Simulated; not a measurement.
# How long does CCSD(T) take for C4H10O2S?

C4H10O2S (SMILES CCS(=O)(=O)CC) has 17 atoms, and is taken here as neutral and with spin multiplicity 1. A run at the CCSD(T)/def2-TZVPP level (368 basis functions) took 26 s, on one NVIDIA H100 GPU and 2 threads of an AMD EPYC 7R13 (Zen 3). Every run below took under a minute.

Neighbour distances: S–O 1.44 Å, C–S 1.78 Å, C–C 1.51 Å, C–H 1.09 Å. Single points, run with an electronic-structure code. Hardware for each run: one NVIDIA H100 GPU and 2 threads of an AMD EPYC 7R13 (Zen 3).

| Method | Basis | Energy (hartree) | Correlation energy (hartree) | HOMO–LUMO gap (eV) | Dipole (D) | Wall time | Notes |
| --- | --- | --- | --- | --- | --- | --- | --- |
| BLYP-D4 | def2-TZVPP (368 functions) | −707.12832 | – | 6.55 | – | 4.5 s |  |
| revPBE-D4 | def2-TZVPP (368 functions) | −707.09787 | – | 6.68 | – | 3.3 s |  |
| B97M-V | def2-TZVPP (368 functions) | −707.08260 | – | 7.17 | – | 4.5 s |  |
| r²SCAN-D4 | def2-TZVPP (368 functions) | −707.03401 | – | 7.62 | 4.55 | 4.8 s | also forces |
| CAM-B3LYP-D4 | def2-TZVPP (368 functions) | −707.10083 | – | 11.04 | – | 10 s |  |
| HSE06-D4 | def2-TZVPP (368 functions) | −706.71812 | – | 8.08 | – | 5.5 s |  |
| PBE0-D4 | def2-TZVPP (368 functions) | −706.74292 | – | 8.85 | – | 4.6 s |  |
| PBE-QIDH | def2-TZVPP (368 functions) | −706.60610 | – | – | – | 10 s | 11 frozen orbitals |
| MP2 | def2-QZVPP (712 functions) | −706.16456 | −1.46998 | – | – | 14 s | 11 frozen orbitals |
| RPA@PBE | def2-TZVPP (368 functions) | −706.77730 | −2.20077 | – | – | 8.5 s | 11 frozen orbitals |
| CCSD(T) | def2-TZVPP (368 functions) | −706.14021 | −1.47387 | – | – | 26 s | 11 frozen orbitals |

No ratio to BLYP-D4/def2-TZVPP is drawn for the higher levels, because of different settings or a GPU on a shared host.

The CCSD(T)/def2-TZVPP run was launched with `dft run in.yaml --threads 2 --pin off --events-out ev --progress --plain --max-ram 32768MiB --backend cuda --devices 0, --max-vram 18GiB`.

Times are wall-clock times, each measured once on a host shared with other jobs, which makes it rough. Other jobs may have used the GPU too. The program was a development build of December 2026, and later builds may differ in speed. Unless noted, its times include a search for a lower state from other starts. Results belong to these settings; their convergence is not shown here.
